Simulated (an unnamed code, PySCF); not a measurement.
The cost of calculations on C2H8N2

C2H8N2 (SMILES NCCN) has 12 atoms, and is taken here as neutral and with spin multiplicity 1. A run at the CCSD(T)/def2-TZVPP level (236 basis functions) finished in 89 s in the unnamed code, on 4 threads of an Arm Neoverse V1.

Neighbour distances: C–N 1.45 Å, C–C 1.52 Å, N–H 1.01 Å, C–H 1.09 to 1.10 Å. Single points, computed with the unnamed code. Each one ran with 4 threads of an Arm Neoverse V1.

Method     Basis                       Energy (hartree)  Correlation energy (hartree)  HOMO–LUMO gap (eV)  Dipole (D)  Wall time  Notes
LDA        def2-TZVPP (236 functions)  −188.93085        –                             5.18                –           0.90 s
revPBE-D4  def2-TZVPP (236 functions)  −190.56206        –                             5.23                –           1.6 s
B97M-V     def2-TZVPP (236 functions)  −190.57782        –                             5.86                –           6.5 s
r²SCAN-D4  def2-TZVPP (236 functions)  −190.48424        –                             6.22                2.12        3.6 s      also forces
HSE06-D4   def2-TZVPP (236 functions)  −190.36612        –                             6.71                –           2.0 s
PBE0-D4    def2-TZVPP (236 functions)  −190.37751        –                             7.49                –           1.9 s
ωB97X-V    def2-TZVPP (236 functions)  −190.54044        –                             11.84               –           5.5 s
B2PLYP     def2-TZVPP (236 functions)  −190.43151        –                             –                   –           3.6 s      4 frozen orbitals
MP2        def2-QZVPP (468 functions)  −190.20420        −0.83920                      –                   –           17 s       4 frozen orbitals
RPA@PBE    def2-TZVPP (236 functions)  −190.60289        −1.28578                      –                   –           4.8 s      4 frozen orbitals
CCSD(T)    def2-TZVPP (236 functions)  −190.21037        −0.85497                      –                   –           89 s       4 frozen orbitals

With matching settings and hardware, B2PLYP/def2-TZVPP took about 2.2 times as long as revPBE-D4/def2-TZVPP, RPA@PBE/def2-TZVPP about 2.9 times and CCSD(T)/def2-TZVPP about 54 times. No ratio to revPBE-D4/def2-TZVPP is drawn for r²SCAN-D4/def2-TZVPP or MP2/def2-QZVPP, since the runs differ in settings.

Another geometry was used too. Neighbour distances: C–N 1.45 Å, C–C 1.52 Å, N–H 1.02 Å, C–H 1.10 to 1.11 Å. Single points, run with PySCF 2.14.0 (with in-house routines). Settings: def2-TZVP (172 functions); density fitting. Hardware for each run: 1 thread of an Intel Xeon 6975P-C (Granite Rapids).

Method         Energy (hartree)  HOMO–LUMO gap (eV)  Dipole (D)
PBE-D3(BJ)     −190.35267        5.35                0.14
r²SCAN-D3(BJ)  −190.47961        6.39                0.16
HF             −189.34982        13.92               0.27
HSE06          −190.38347        6.88                0.19

Neighbour distances at the start: C–N 1.46 Å, C–C 1.54 Å, N–H 1.03 Å, C–H 1.12 Å. Geometry optimisations, run with the unnamed code. Each run used 4 threads of an Intel Xeon at 2.5 GHz (Skylake/Cascade Lake).

Method     Basis                       Energy (hartree)  Wall time
PBE-D4     def2-SVP (96 functions)     −190.13210        14 s
r²SCAN-D4  def2-TZVPP (236 functions)  −190.48423        49 s
B3LYP-D4   def2-TZVPP (236 functions)  −190.61686        54 s

No ratio to PBE-D4/def2-SVP is drawn for r²SCAN-D4/def2-TZVPP or B3LYP-D4/def2-TZVPP, since the runs differ in settings.

The CCSD(T)/def2-TZVPP run was launched with:
    dft run in.yaml --threads 4 --pin off --events-out ev --progress --plain --max-ram 10444MiB

Each time is the wall time of a single run on a shared host, where other jobs can slow it. The unnamed code was a development build of December 2026, and later builds may differ in speed. Unless noted, its times include a search for a lower state from other starts. The results hold for the settings shown, and need not be converged.
